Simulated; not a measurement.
# The cost of calculations on U2CrN3

The system is a crystal of composition U2CrN3. A relaxation at fixed volume at the r²SCAN-D4+U level (6 atoms, 10×10×10 k mesh) needed 5.7 min, on 8 threads of an Arm Neoverse V1, building on an earlier run.

Starting cell: 6 atoms, space group Immm, edges of 6.843 Å, angles of 151.1°, 148.2° and 43.5°, 13.54 Å³ per atom. Relaxations at fixed volume, run with an electronic-structure code. Further output: populations. Settings: a 10×10×10 k mesh; spin-polarised; started from an earlier run. Each run used 8 threads of an Arm Neoverse V1.

| Method | Basis | Gap (eV) | Net moment (μB) | Wall time | Notes |
| --- | --- | --- | --- | --- | --- |
| BLYP-D3(BJ)+U | PAW, 420 eV | none | 2.87 | 75 s | U = 4 eV on U |
| r²SCAN-D4+U | PAW, 500 eV | none | 1.65 | 5.7 min | U = 2 eV on U |

No cost ratio is given, since the runs differ in settings.

The r²SCAN-D4+U run was launched with `dft run input.yaml --threads 8 --pin off --max-ram 12288MiB --backend cpu --events-out ev --progress --plain --runs-dir out`.

Each time is the wall time of a single run on a shared host, where other jobs can slow it. The program was a development build of December 2026, and later builds may differ in speed. Some runs may not have reached the lowest state. Results belong to these settings; their convergence is not shown here.
